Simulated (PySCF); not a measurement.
# What PBE and PBE0 cost for C8H18N2

C8H18N2 (SMILES C=CN(NCCC)C(C)C) has 28 atoms, and is taken here as neutral and with spin multiplicity 1. An NMR calculation at the PBE0/pcSseg-1 level (260 basis functions) needed 66 s in PySCF, on 1 thread of an Arm Neoverse V2.

Neighbour distances include: N–N 1.39 Å, C–N 1.38 to 1.46 Å, C–C 1.35 to 1.52 Å, N–H 1.02 Å. NMR calculations, computed with PySCF 2.14.0 (with in-house routines). Settings: pcSseg-1 (260 functions); density fitting. Each one ran with 1 thread of an Arm Neoverse V2.

| Method | Mean C shielding (ppm) | Mean H shielding (ppm) | HOMO–LUMO gap (eV) | Wall time | Notes |
| --- | --- | --- | --- | --- | --- |
| PBE | 128.9 | 29.16 | 4.51 | 81 s |  |
| PBE0 | 133.5 | 29.18 | 6.62 | 66 s | continuum solvent, dimethylsulfoxide |

No ratio is drawn from the two times, since the runs differ in settings.

Each time is the wall time of a single run on a shared host, where other jobs can slow it. Results belong to these settings; their convergence is not shown here.
